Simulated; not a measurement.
# The cost of calculations on H2TeSO

H2TeSO (SMILES O[Te]S) has 5 atoms, and is taken here as neutral and with spin multiplicity 1. A run at the CCSD(T)/def2-TZVPP level (151 basis functions) took 29 s, on 2 threads of an Intel Xeon Platinum 8259CL (Cascade Lake). Every run below took under a minute.

Neighbour distances: Te–S 2.36 Å, Te–O 1.96 Å, S–H 1.35 Å, O–H 0.96 Å. Single points, computed with an electronic-structure code. Settings: def2-TZVPP (151 functions); core potential. Hardware for each run: 2 threads of an Intel Xeon Platinum 8259CL (Cascade Lake).
- PBE-D4: 1.6 s; energy −742.45821 hartree
- r²SCAN-D4: 3.1 s; energy −742.74669 hartree
- B3LYP-D4: 2.2 s; energy −742.81955 hartree
- PBE0-D4: 2.3 s; energy −742.49926 hartree, HOMO–LUMO gap 4.95 eV
- ωB97M-V: 6.5 s; energy −742.62906 hartree
- CCSD(T) (10 frozen orbitals): 29 s; energy −741.52049 hartree, correlation energy −0.90963 hartree

With matching settings and hardware, r²SCAN-D4 took about 1.9 times as long as PBE-D4, ωB97M-V about 4.1 times and CCSD(T) about 18 times.

The CCSD(T) run was launched with `dft run in.yaml --threads 2 --pin off --events-out ev --progress --plain --max-ram 4352MiB`.

Times are wall-clock times, each measured once on a shared host, where other jobs can slow it. The program was a development build of December 2026, and later builds may differ in speed. Unless noted, its times include a search for a lower state from other starts. Results belong to these settings; their convergence is not shown here.
